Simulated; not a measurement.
What PBE and CCSD(T) cost for Cd2Te2

Cd2Te2 has 4 atoms, and is taken here as neutral and with spin multiplicity 5, which need not be its ground state. A run at the CCSD(T)/def2-SVP level (114 basis functions) took 74 s, on 4 threads of an Intel Xeon 6975P-C (Granite Rapids), building on an earlier run.

Neighbour distances: Cd–Te 3.00 Å. Single points, run with an electronic-structure code. Settings: unrestricted; no search from other starts. Each run used 4 threads of an Intel Xeon 6975P-C (Granite Rapids).

Method     Basis                      Energy (hartree)  Correlation energy (hartree)  Wall time  Notes
PBE-D4     def2-TZVP (180 functions)  −871.61057        –                             5.5 s      core potential; started from an earlier run
r²SCAN-D4  def2-TZVP (180 functions)  −871.93746        –                             6.5 s      core potential; started from an earlier run
HF         STO-3G (108 functions)     −23917.53346      –                             3.5 s
HSE06-D4   def2-TZVP (180 functions)  −871.61989        –                             4.8 s      core potential; started from an earlier run
PBE0-D4    def2-TZVP (180 functions)  −871.62428        –                             4.8 s      core potential; started from an earlier run
ωB97X-V    def2-TZVP (180 functions)  −871.49748        –                             13 s       core potential; started from an earlier run
MP2        def2-TZVP (180 functions)  −869.65643        −1.84317                      4.4 s      8 frozen orbitals; core potential; started from an earlier run
CCSD(T)    def2-SVP (114 functions)   −868.64237        −0.92292                      74 s       8 frozen orbitals; core potential; started from an earlier run

No ratio to PBE-D4/def2-TZVP is drawn for the higher levels, because of different settings or a start from an earlier run.

The CCSD(T)/def2-SVP run was launched with:
    dft run in.yaml --threads 4 --pin off --events-out ev --progress --plain --max-ram 4787MiB

Times are wall-clock times, each measured once on a shared host, where other jobs can slow it. The program was a development build of December 2026, and later builds may differ in speed. Results belong to these settings; their convergence is not shown here.
